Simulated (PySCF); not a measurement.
# C7H6N2Se: results and run times by method

C7H6N2Se (SMILES C=C(C)c1n[se]cc1C#N) has 16 atoms, and is taken here as neutral and with spin multiplicity 1. An NMR calculation at the PBE0/pcSseg-1 level (224 basis functions) needed 2.1 min in PySCF, on 1 thread of an AMD EPYC.

Neighbour distances include: N–Se 1.80 Å, C–Se 1.83 Å, C–N 1.16 to 1.31 Å, C–C 1.34 to 1.50 Å. TDDFT calculation with polarisability, run with PySCF 2.14.0 (with in-house routines). Settings: def2-SVPD (269 functions); density fitting; continuum solvent, acetonitrile. ωB97X-D (6 singlets) took 3.3 min on 1 thread of an AMD EPYC. Result: lowest singlet excitation 4.69 eV, HOMO–LUMO gap 8.57 eV.

The geometry is the same as above. NMR calculation, run with PySCF 2.14.0 (with in-house routines). Settings: pcSseg-1 (224 functions); density fitting; continuum solvent, cyclohexane. PBE0 took 2.1 min on 1 thread of an AMD EPYC. Result: mean C shielding 57.7 ppm, mean H shielding 26.23 ppm, HOMO–LUMO gap 5.18 eV.

Each time is the wall time of a single run on a shared host, where other jobs can slow it. The results hold for the settings shown, and need not be converged.
